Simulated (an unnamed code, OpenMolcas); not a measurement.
# How long does CCSD(T) take for CH4OSb?

CH4OSb (SMILES C[O][SbH]) has 7 atoms, and is taken here as neutral and with spin multiplicity 2. A run at the CCSD(T)/def2-SVP level (74 basis functions) took 24 s in the unnamed code, on 1 thread of an Arm Neoverse V1.

Neighbour distances: Sb–O 2.01 Å, C–O 1.39 Å, Sb–H 1.76 Å, C–H 1.09 Å. Single points with forces, run with OpenMolcas 26.06. Settings: unrestricted; core potential.

| Method | Basis | Energy (hartree) | Dipole (D) |
| --- | --- | --- | --- |
| RGE2 | LANL2DZ (34 functions) | −120.61318 | 1.65 |
| HF | def2-SVP (74 functions) | −354.19450 | 1.75 |
| PBE0 | def2-SVP (74 functions) | −355.73133 | 1.29 |
| PBE0 | def2-SVPD (107 functions) | −355.74463 | 1.23 |

Another geometry was used too. Neighbour distances: Sb–O 2.03 Å, C–O 1.41 Å, Sb–H 1.75 Å, C–H 1.11 to 1.12 Å. Single points, computed with the unnamed code. Settings: unrestricted; core potential. Each one ran with 1 thread of an Arm Neoverse V1.

| Method | Basis | Energy (hartree) | Correlation energy (hartree) | Wall time | Notes |
| --- | --- | --- | --- | --- | --- |
| MP2 | def2-TZVPP (168 functions) | −355.09120 | −0.74649 | 9.6 s | 6 frozen orbitals |
| CCSD(T) | def2-SVP (74 functions) | −354.67504 | −0.48184 | 24 s | 6 frozen orbitals |

No ratio is drawn from the two times, since the runs differ in settings.

The CCSD(T)/def2-SVP run was launched with `dft run input.yaml --threads 1 --pin off --max-ram 2610MiB --events-out events.jsonl --progress --plain --runs-dir runs`.

Times are wall-clock times, each measured once on a host shared with other jobs, which makes it rough. The unnamed code was a development build of December 2026, and later builds may differ in speed. Unless noted, its times include a search for a lower state from other starts. Results belong to these settings; their convergence is not shown here.
